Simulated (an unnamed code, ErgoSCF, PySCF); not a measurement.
# The cost of calculations on C2H3N

C2H3N (SMILES C1=NC1) has 6 atoms, and is taken here as neutral and with spin multiplicity 1. A run at the CCSD(T)/def2-TZVPP level (135 basis functions) took 8.5 s in the unnamed code, on 2 threads of an Arm Neoverse V1.

Neighbour distances: C–N 1.25 to 1.53 Å, C–C 1.44 Å, C–H 1.08 to 1.09 Å. Single points, run with the unnamed code. Each one ran with 2 threads of an Arm Neoverse V1.

| Method | Basis | Energy (hartree) | Correlation energy (hartree) | HOMO–LUMO gap (eV) | Dipole (D) | Wall time | Notes |
| --- | --- | --- | --- | --- | --- | --- | --- |
| BLYP-D4 | def2-TZVPP (135 functions) | −132.69227 | – | 4.89 | – | 0.90 s |  |
| revPBE-D4 | def2-TZVPP (135 functions) | −132.71066 | – | 4.93 | – | 0.90 s |  |
| B97M-V | def2-TZVPP (135 functions) | −132.72475 | – | 5.62 | – | 3.7 s |  |
| r²SCAN-D4 | def2-TZVPP (135 functions) | −132.65215 | – | 5.39 | 2.13 | 2.2 s | also forces |
| HSE06-D4 | def2-TZVPP (135 functions) | −132.56652 | – | 6.65 | – | 1.2 s |  |
| PBE0-D4 | def2-TZVPP (135 functions) | −132.57406 | – | 7.45 | – | 1.1 s |  |
| ωB97X-V | def2-TZVPP (135 functions) | −132.69057 | – | 12.29 | – | 3.5 s |  |
| B2PLYP | def2-TZVPP (135 functions) | −132.61888 | – | – | – | 1.9 s | 3 frozen orbitals |
| MP2 | def2-QZVPP (261 functions) | −132.45236 | −0.55447 | – | – | 6.0 s | 3 frozen orbitals |
| RPA@PBE | def2-TZVPP (135 functions) | −132.69526 | −0.82984 | – | – | 1.9 s | 3 frozen orbitals |
| CCSD(T) | def2-TZVPP (135 functions) | −132.45361 | −0.56172 | – | – | 8.5 s | 3 frozen orbitals |

At the same numerical settings on the same kind of machine, B2PLYP/def2-TZVPP took about 0.50 times as long as B97M-V/def2-TZVPP, RPA@PBE/def2-TZVPP about 0.51 times and CCSD(T)/def2-TZVPP about 2.3 times. A ratio under one can come from fewer iterations or a quieter host. No ratio to B97M-V/def2-TZVPP is drawn for MP2/def2-QZVPP, since the runs differ in settings.

Another geometry was used too. Neighbour distances: C–N 1.25 to 1.52 Å, C–C 1.45 Å, C–H 1.09 to 1.10 Å. NMR calculations, run with PySCF 2.14.0 (with in-house routines). Settings: density fitting. Each one ran with 1 thread of an AMD EPYC 9R45 (Zen 5).

| Method | Basis | Mean C shielding (ppm) | Mean H shielding (ppm) | HOMO–LUMO gap (eV) | Notes |
| --- | --- | --- | --- | --- | --- |
| PBE | pcSseg-2 (150 functions) | 83.2 | 27.08 | 4.83 |  |
| PBE0 | pcSseg-1 (66 functions) | 90.4 | 27.06 | 7.50 | also field gradients and fields on a grid |

Another geometry was used too. Neighbour distances: C–N 1.25 to 1.50 Å, C–C 1.45 Å, C–H 1.06 to 1.08 Å. Single points, computed with ErgoSCF 3.8. Each one ran with 1 thread of an Arm Neoverse V2.

| Method | Basis | Energy (hartree) | Dipole (D) |
| --- | --- | --- | --- |
| SVWN5 | 6-311G** (72 functions) | −131.54054 | 2.18 |
| B3LYP | 6-31G* (48 functions) | −132.67413 | 2.20 |

The CCSD(T)/def2-TZVPP run was launched with `dft run in.yaml --threads 2 --pin off --events-out ev --progress --plain --max-ram 4352MiB`.

Times are wall-clock times, each measured once on a host shared with other jobs, which makes it rough. The times of the unnamed code are those of a development build of December 2026. Unless noted, its times include a search for a lower state from other starts. The results hold for the settings shown, and need not be converged.
